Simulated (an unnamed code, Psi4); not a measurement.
# How long does CCSD(T) take for CH5O2Sc?

CH5O2Sc (SMILES [CH3][Sc]([OH])[OH]) has 9 atoms, and is taken here as neutral and with spin multiplicity 1. A run at the CCSD(T)/def2-TZVPP level (227 basis functions) took 2.1 min in the unnamed code, on 4 threads of an Arm Neoverse V1.

Neighbour distances: Sc–O 1.87 Å, Sc–C 2.20 Å, O–H 0.95 Å, C–H 1.10 Å. Single points, run with the unnamed code. Each run used 4 threads of an Arm Neoverse V1.

| Method | Basis | Energy (hartree) | Correlation energy (hartree) | HOMO–LUMO gap (eV) | Dipole (D) | Wall time | Notes |
| --- | --- | --- | --- | --- | --- | --- | --- |
| LDA | def2-TZVPP (227 functions) | −949.07360 | – | 2.76 | – | 1.1 s |  |
| revPBE-D4 | def2-TZVPP (227 functions) | −952.33265 | – | 2.90 | – | 2.0 s |  |
| B97M-V | def2-TZVPP (227 functions) | −952.23763 | – | 3.28 | – | 8.5 s |  |
| r²SCAN-D4 | def2-TZVPP (227 functions) | −952.34983 | – | 3.42 | 2.18 | 4.8 s | also forces |
| CAM-B3LYP-D4 | def2-TZVPP (227 functions) | −952.44557 | – | 7.30 | – | 3.2 s |  |
| HSE06-D4 | def2-TZVPP (227 functions) | −952.06125 | – | 4.33 | – | 2.9 s |  |
| PBE0-D4 | def2-TZVPP (227 functions) | −952.07946 | – | 5.11 | – | 2.6 s |  |
| PBE-QIDH | def2-TZVPP (227 functions) | −951.94277 | – | – | – | 5.0 s | 8 frozen orbitals |
| MP2 | def2-QZVPP (414 functions) | −951.57671 | −1.06733 | – | – | 14 s | 8 frozen orbitals |
| RPA@PBE | def2-TZVPP (227 functions) | −951.93960 | −1.53016 | – | – | 5.5 s | 8 frozen orbitals |
| CCSD(T) | def2-TZVPP (227 functions) | −951.52343 | −1.03677 | – | – | 2.1 min | 8 frozen orbitals |

At the same numerical settings on the same kind of machine, PBE-QIDH/def2-TZVPP took about 4.3 times as long as LDA/def2-TZVPP, RPA@PBE/def2-TZVPP about 4.8 times and CCSD(T)/def2-TZVPP about 110 times. No ratio to LDA/def2-TZVPP is drawn for r²SCAN-D4/def2-TZVPP or MP2/def2-QZVPP, since the runs differ in settings.

Neighbour distances: Sc–O 1.87 Å, Sc–C 2.20 Å, O–H 0.95 Å, C–H 1.10 Å. Single points, computed with Psi4 1.11. Settings: density fitting. Hardware for each run: 2 threads of an Intel Xeon 6975P-C (Granite Rapids).

| Method | Basis | Energy (hartree) | Correlation energy (hartree) | HOMO–LUMO gap (eV) | Dipole (D) | Notes |
| --- | --- | --- | --- | --- | --- | --- |
| PBE-D4 | def2-TZVPP (227 functions) | −952.04740 | – | 2.82 | 2.15 |  |
| r²SCAN-D4 | def2-TZVPP (227 functions) | −952.34972 | – | 3.42 | 2.14 |  |
| ωB97M-V | def2-TZVPP (227 functions) | −952.36100 | – | 8.93 | 2.21 |  |
| MP2 | def2-QZVPP (414 functions) | −951.57647 | −1.06710 | – | – | 8 frozen orbitals; density fitting for correlation |
| CCSD(T) | def2-TZVPP (227 functions) | −951.52396 | −1.03730 | – | – | 8 frozen orbitals; density fitting for correlation |

No ratio to PBE-D4/def2-TZVPP is drawn for the higher levels, since the runs differ in settings.

The CCSD(T)/def2-TZVPP (unnamed code) run was launched with `dft run in.yaml --threads 4 --pin off --events-out ev --progress --plain --max-ram 10444MiB`.

Each time is the wall time of a single run on a shared host, where other jobs can slow it. The times of the unnamed code are those of a development build of December 2026. Unless noted, its times include a search for a lower state from other starts. Results belong to these settings; their convergence is not shown here.
